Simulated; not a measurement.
# The cost of calculations on LaMo31S63

The system is a supercell of composition LaMo31S63 with a charge of +1 per cell. A run at the HSE06 level (95 atoms, 1×1×1 shifted k mesh) finished in 48 s, on one NVIDIA H100 GPU and 4 threads of an AMD EPYC 7R13 (Zen 3). Every run below took under a minute.

Cell: 95 atoms, edges of 12.489, 12.489 and 12.083 Å, angles of 90°, 90° and 120°, 17.18 Å³ per atom. Single points with forces, computed with an electronic-structure code. Settings: a 1×1×1 shifted k mesh; no spin polarisation. Each one ran with one NVIDIA H100 GPU and 4 threads of an AMD EPYC 7R13 (Zen 3).
- r²SCAN (plane waves to 500 eV with PAW (an earlier set)): 14 s; gap 0.32 eV, largest force 0.272 eV/Å
- HSE06 (plane waves to 420 eV with PAW (an earlier set)): 48 s; gap 0.65 eV, largest force 0.634 eV/Å

No ratio is drawn from the two times, since the runs differ in settings.

Each time is the wall time of a single run on a shared host, where other jobs can slow it. Other jobs may have used the GPU too. The times of the program are those of a development build of December 2026. Gaps lie between the cell's highest filled and lowest empty level on the k mesh. The results hold for the settings shown, and need not be converged.
